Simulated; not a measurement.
# The cost of calculations on C2H5FOS

C2H5FOS (SMILES COC(F)S) has 10 atoms, and is taken here as neutral and with spin multiplicity 1. A run at the CCSD(T)/def2-TZVPP level (236 basis functions) took 2.1 min, on 4 threads of an Arm Neoverse V2. Every run below took under five minutes.

Neighbour distances include: C–S 1.81 Å, C–F 1.38 Å, C–O 1.36 to 1.42 Å, S–H 1.34 Å. Single points, computed with an electronic-structure code. Each one ran with 4 threads of an Arm Neoverse V2.

| Method | Basis | Energy (hartree) | Correlation energy (hartree) | HOMO–LUMO gap (eV) | Dipole (D) | Wall time | Notes |
| --- | --- | --- | --- | --- | --- | --- | --- |
| BLYP-D4 | def2-TZVPP (236 functions) | −652.53300 | – | 5.24 | – | 1.6 s |  |
| revPBE-D4 | def2-TZVPP (236 functions) | −652.44813 | – | 5.34 | – | 1.6 s |  |
| B97M-V | def2-TZVPP (236 functions) | −652.41962 | – | 5.92 | – | 7.5 s |  |
| r²SCAN-D4 | def2-TZVPP (236 functions) | −652.42951 | – | 5.89 | 2.80 | 3.9 s | also forces |
| CAM-B3LYP-D4 | def2-TZVPP (236 functions) | −652.50882 | – | 10.04 | – | 2.7 s |  |
| HSE06-D4 | def2-TZVPP (236 functions) | −652.15754 | – | 6.82 | – | 2.6 s |  |
| PBE0-D4 | def2-TZVPP (236 functions) | −652.17727 | – | 7.61 | – | 2.3 s |  |
| B2PLYP | def2-TZVPP (236 functions) | −652.27849 | – | – | – | 4.2 s | 9 frozen orbitals |
| MP2 | def2-QZVPP (448 functions) | −651.68552 | −1.08490 | – | – | 17 s | 9 frozen orbitals |
| RPA@PBE | def2-TZVPP (236 functions) | −652.11699 | −1.60245 | – | – | 4.4 s | 9 frozen orbitals |
| CCSD(T) | def2-TZVPP (236 functions) | −651.65926 | −1.08152 | – | – | 2.1 min | 9 frozen orbitals |

With matching settings and hardware, B2PLYP/def2-TZVPP took about 2.6 times as long as BLYP-D4/def2-TZVPP, RPA@PBE/def2-TZVPP about 2.7 times and CCSD(T)/def2-TZVPP about 76 times. No ratio to BLYP-D4/def2-TZVPP is drawn for r²SCAN-D4/def2-TZVPP or MP2/def2-QZVPP, since the runs differ in settings.

The CCSD(T)/def2-TZVPP run was launched with `dft run in.yaml --threads 4 --pin off --events-out ev --progress --plain --max-ram 10444MiB`.

Times are wall-clock times, each measured once on a host shared with other jobs, which makes it rough. The program was a development build of December 2026, and later builds may differ in speed. Unless noted, its times include a search for a lower state from other starts. The results hold for the settings shown, and need not be converged.
